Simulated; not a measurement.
# The cost of calculations on CH5B2FIN

CH5B2FIN (SMILES BB(N)C(F)I) has 11 atoms, and is taken here as neutral and with spin multiplicity 1. A geometry optimisation at the r²SCAN-D4/def2-SVP level (121 basis functions) took 2.7 min, on 2 threads of an Arm Neoverse N1. Every run below took under five minutes.

Neighbour distances at the start include: C–I 2.19 Å, C–F 1.34 Å, B–N 1.50 Å, B–C 1.56 Å. Geometry optimisations, run with an electronic-structure code. Settings: def2-SVP (121 functions); core potential.

| Method | Energy (hartree) | Dipole (D) | Wall time | Hardware |
| --- | --- | --- | --- | --- |
| PBE-D4 | −542.62735 | 2.35 | 30 s | 2 threads, Intel Xeon 6975P-C (Granite Rapids) |
| r²SCAN-D4 | −542.91074 | 2.28 | 2.7 min | 2 threads, Arm Neoverse N1 |

No cost ratio is given, since the runs differ in hardware.

The r²SCAN-D4 run was launched with `dft run input.yaml --threads 2 --pin off --max-ram 3072MiB --backend cpu --events-out ev --progress --plain --runs-dir out`.

Each time is the wall time of a single run on a shared host, where other jobs can slow it. The times of the program are those of a development build of December 2026. Unless noted, its times include a search for a lower state from other starts. The results hold for the settings shown, and need not be converged.
